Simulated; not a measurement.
# BSi2H2F: results and run times by method

BSi2H2F (SMILES B[Si]#[Si]F) has 6 atoms, and is taken here as neutral and with spin multiplicity 1. A run at the r²SCAN-D4/def2-SVP level (74 basis functions) took 1.2 s, on 1 thread of an Intel Xeon Platinum 8488C (Sapphire Rapids). Every run below took under ten seconds.

Neighbour distances: Si–Si 2.22 Å, Si–F 1.69 Å, B–Si 1.87 Å, B–H 1.18 Å. Single points, computed with an electronic-structure code. Each run used 1 thread of an Intel Xeon Platinum 8488C (Sapphire Rapids).

| Method | Basis | Energy (hartree) | HOMO–LUMO gap (eV) | Wall time | Notes |
| --- | --- | --- | --- | --- | --- |
| r²SCAN-D4 | def2-SVP (74 functions) | −704.39430 | 1.59 | 1.2 s | no search from other starts |
| HF | STO-3G (30 functions) | −694.62510 | – | 0.16 s |  |

No ratio is drawn from the two times, since the runs differ in settings.

The r²SCAN-D4/def2-SVP run was launched with `dft run input.yaml --threads 1 --pin off --max-ram 2610MiB --events-out events.jsonl --progress --plain --runs-dir runs`.

Each time is the wall time of a single run on a host shared with other jobs, which makes it rough. The program was a development build of December 2026, and later builds may differ in speed. Unless noted, its times include a search for a lower state from other starts. The results hold for the settings shown, and need not be converged.
